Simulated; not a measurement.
# Timings for Mg31YO32: PBEsol and HSE06

The system is a supercell of composition Mg31YO32 with a charge of +1 per cell. A run at the HSE06 level (64 atoms, 1×1×1 shifted k mesh) took 3.0 min, on 7 threads of an Arm Neoverse V2.

Cell: 64 atoms, edges of 8.429 Å, angles of 90°, 9.36 Å³ per atom. Single point with forces, populations and analysis of states, run with an electronic-structure code. Settings: plane waves to 420 eV with PAW; a 1×1×1 shifted k mesh; no spin polarisation; symmetry off. HSE06 took 3.0 min on 7 threads of an Arm Neoverse V2. Result: gap 7.59 eV, largest force 0.083 eV/Å.

Starting cell: 64 atoms, edges of 8.429 Å, angles of 90°, 9.36 Å³ per atom. Its atoms' positions may differ from those above. Relaxation of the atoms, run with an electronic-structure code. Further output: populations. Settings: plane waves to 420 eV with PAW; a 1×1×1 shifted k mesh; no spin polarisation; symmetry off. PBEsol took 23 s on 7 threads of an Arm Neoverse V2. Result: gap 5.71 eV.

The HSE06 run was launched with `dft run in.yaml --threads 7 --pin off --max-ram 26600MiB --runs-dir r --events-out ev --progress --plain`.

Each time is the wall time of a single run on a shared host, where other jobs can slow it. The times of the program are those of a development build of December 2026. Gaps lie between the cell's highest filled and lowest empty level on the k mesh. The 1×1×1 mesh is coarse, and a denser one would cost more. Results belong to these settings; their convergence is not shown here.
